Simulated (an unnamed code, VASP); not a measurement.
# Ga3AlP4 at 4 levels of theory: results, times and hardware

The system is a crystal of composition Ga3AlP4. A run at the HSE06 level (8 atoms, 4×4×4 k mesh) finished in 42 s in the unnamed code, on 4 threads of an AMD EPYC 9R45 (Zen 5).

Cell: 8 atoms, space group P-43m, edges of 5.459 Å, angles of 90°, 20.33 Å³ per atom. Single points with forces and stress, run with the unnamed code. Settings: no spin polarisation.

| Method | Basis | k mesh | Gap (eV) | Pressure (GPa) | Largest force (eV/Å) | Wall time | Hardware | Notes |
| --- | --- | --- | --- | --- | --- | --- | --- | --- |
| PBE | PAW, 420 eV | 6×6×6 | 1.63 | 2.2 | 0.061 | 2.3 s | 4 threads, AMD EPYC 9R45 (Zen 5) | also bands on a path |
| r²SCAN | PAW, 500 eV | 4×4×4 | 1.94 | 0.0 | 0.001 | 5.8 s | 2 threads, Arm Neoverse V2 |  |
| HSE06 | PAW, 420 eV | 4×4×4 | 2.31 | 0.5 | 0.037 | 42 s | 4 threads, AMD EPYC 9R45 (Zen 5) | also bands on a path and fields on a grid |
| PBE0 | PAW, 420 eV | 4×4×4 | 2.97 | 0.3 | 0.029 | 42 s | 4 threads, AMD EPYC 9R45 (Zen 5) | also bands on a path and fields on a grid |

No ratio to PBE is drawn for r²SCAN, HSE06 or PBE0, since the runs differ in hardware or settings.

Starting cell: 8 atoms, space group P-43m, edges of 5.507 Å, angles of 90°, 20.88 Å³ per atom. Relaxation of cell and atoms, computed with VASP 6.6.1. Settings: plane waves to 550 eV with PAW (Al, Ga_d, P); a 4×4×4 k mesh; no spin polarisation; r²SCAN. Result: relaxed volume 20.32 Å³/atom, gap 1.95 eV.

The HSE06 run was launched with `dft run input.yaml --threads 4 --pin off --max-ram 6451MiB --backend cpu --events-out ev --progress --plain --runs-dir out`.

Times are wall-clock times, each measured once on a shared host, where other jobs can slow it. The times of the unnamed code are those of a development build of December 2026. Gaps are read on the k mesh, which can miss the band edges. The results hold for the settings shown, and need not be converged.
